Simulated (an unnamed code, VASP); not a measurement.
# What r²SCAN cost for TiO

The system is a crystal of composition TiO. A relaxation of cell and atoms at the r²SCAN level (2 atoms, 16×16×16 k mesh) needed 65 s in the unnamed code, on 1 thread of an Arm Neoverse V2.

Starting cell: 2 atoms, space group Fm-3m, edges of 3.013 Å, angles of 60°, 9.68 Å³ per atom. Relaxation of cell and atoms, run with the unnamed code. Further output: populations. Settings: plane waves to 500 eV with PAW; a 16×16×16 k mesh; spin-polarised. r²SCAN took 65 s on 1 thread of an Arm Neoverse V2. Result: relaxed volume 9.64 Å³/atom, no gap.

Starting cell: 2 atoms, space group Fm-3m, edges of 3.028 Å, angles of 60°, 9.82 Å³ per atom. Relaxation of cell and atoms, computed with VASP 6.6.1. Settings: plane waves to 600 eV with PAW (O, Ti_sv); a 16×16×16 k mesh; no spin polarisation; PBE with 1 MPI rank on an Intel Xeon Platinum 8559C (Emerald Rapids). Result: relaxed volume 9.83 Å³/atom, no gap.

The r²SCAN run was launched with `dft run input.yaml --threads 1 --pin off --max-ram 2560MiB --backend cpu --events-out ev --progress --plain --runs-dir out`.

Times are wall-clock times, each measured once on a shared host, where other jobs can slow it. The unnamed code was a development build of December 2026, and later builds may differ in speed. With spin, its times can include a search for a lower state. Some runs may not have reached the lowest state. Results belong to these settings; their convergence is not shown here.
